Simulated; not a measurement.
The cost of calculations on C4H10O2

C4H10O2 has 16 atoms, and is taken here with a charge of +1 and with spin multiplicity 2. A run at the CCSD(T)/def2-TZVPP level (326 basis functions) needed 62 s, on one NVIDIA H100 GPU and 2 threads of an AMD EPYC 7R13 (Zen 3). Every run below took under five minutes.

Neighbour distances: C–O 1.40 to 1.41 Å, C–C 1.51 Å, C–H 1.09 to 1.10 Å. Single points, run with an electronic-structure code. Settings: unrestricted. Each run used one NVIDIA H100 GPU and 2 threads of an AMD EPYC 7R13 (Zen 3).

Method     Basis                       Energy (hartree)  Correlation energy (hartree)  Wall time  Notes
PBE-D4     def2-TZVPP (326 functions)  −308.28717        –                             14 s
r²SCAN-D4  def2-TZVPP (326 functions)  −308.48128        –                             11 s
B3LYP-D4   def2-TZVPP (326 functions)  −308.66813        –                             5.5 s
PBE0-D4    def2-TZVPP (326 functions)  −308.29310        –                             8.0 s
ωB97M-V    def2-TZVPP (326 functions)  −308.49095        –                             19 s
B2PLYP     def2-TZVPP (326 functions)  −308.37806        –                             9.0 s      6 frozen orbitals
MP2        def2-QZVPP (642 functions)  −307.99970        −1.19156                      24 s       6 frozen orbitals
CCSD(T)    def2-TZVPP (326 functions)  −308.01919        −1.22550                      62 s       6 frozen orbitals

No ratio to PBE-D4/def2-TZVPP is drawn for the higher levels, because of different settings or searches for a lower state.

The CCSD(T)/def2-TZVPP run was launched with:
    dft run in.yaml --threads 2 --pin off --events-out ev --progress --plain --max-ram 32768MiB --backend cuda --devices 0, --max-vram 18GiB

Times are wall-clock times, each measured once on a shared host, where other jobs can slow it. Other jobs may have used the GPU too. The times of the program are those of a development build of December 2026. Unless noted, its times include a search for a lower state from other starts. Results belong to these settings; their convergence is not shown here.
